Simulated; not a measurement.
# Timings for CH6ClGeIn: LDA, CCSD(T) and more

CH6ClGeIn (SMILES [CH3][In]([Cl])[GeH3]) has 10 atoms, and is taken here as neutral and with spin multiplicity 1. A run at the CCSD(T)/def2-TZVPP level (255 basis functions) needed 4.7 min, on 4 threads of an Arm Neoverse V2. Every run below took under five minutes.

Neighbour distances include: In–Ge 2.59 Å, In–Cl 2.36 Å, In–C 2.14 Å, Ge–H 1.53 to 1.54 Å. Single points, run with an electronic-structure code. Settings: core potential. Each one ran with 4 threads of an Arm Neoverse V2.

| Method | Basis | Energy (hartree) | Correlation energy (hartree) | HOMO–LUMO gap (eV) | Dipole (D) | Wall time | Notes |
| --- | --- | --- | --- | --- | --- | --- | --- |
| LDA | def2-TZVPP (255 functions) | −2763.76528 | – | 3.74 | – | 1.4 s |  |
| revPBE-D4 | def2-TZVPP (255 functions) | −2768.95411 | – | 3.90 | – | 2.3 s |  |
| B97M-V | def2-TZVPP (255 functions) | −2768.64124 | – | 4.10 | – | 12 s |  |
| r²SCAN-D4 | def2-TZVPP (255 functions) | −2769.15182 | – | 4.27 | 3.26 | 6.0 s | also forces |
| BHLYP-D4 | def2-TZVPP (255 functions) | −2769.02790 | – | 7.21 | – | 4.3 s |  |
| HSE06-D4 | def2-TZVPP (255 functions) | −2768.67304 | – | 4.87 | – | 4.6 s |  |
| PBE0-D4 | def2-TZVPP (255 functions) | −2768.68492 | – | 5.62 | – | 4.2 s |  |
| B2PLYP | def2-TZVPP (255 functions) | −2768.38745 | – | – | – | 7.0 s | 19 frozen orbitals |
| MP2 | def2-QZVPP (478 functions) | −2766.99044 | −1.40297 | – | – | 23 s | 19 frozen orbitals |
| RPA@PBE | def2-TZVPP (255 functions) | −2766.91529 | −1.45742 | – | – | 6.0 s | 19 frozen orbitals |
| CCSD(T) | def2-TZVPP (255 functions) | −2766.51895 | −0.98966 | – | – | 4.7 min | 19 frozen orbitals |

With matching settings and hardware, B2PLYP/def2-TZVPP took about 4.8 times as long as LDA/def2-TZVPP, RPA@PBE/def2-TZVPP about 4.1 times and CCSD(T)/def2-TZVPP about 190 times. No ratio to LDA/def2-TZVPP is drawn for r²SCAN-D4/def2-TZVPP or MP2/def2-QZVPP, since the runs differ in settings.

The CCSD(T)/def2-TZVPP run was launched with `dft run in.yaml --threads 4 --pin off --events-out ev --progress --plain --max-ram 10444MiB`.

Each time is the wall time of a single run on a shared host, where other jobs can slow it. The times of the program are those of a development build of December 2026. Unless noted, its times include a search for a lower state from other starts. Results belong to these settings; their convergence is not shown here.
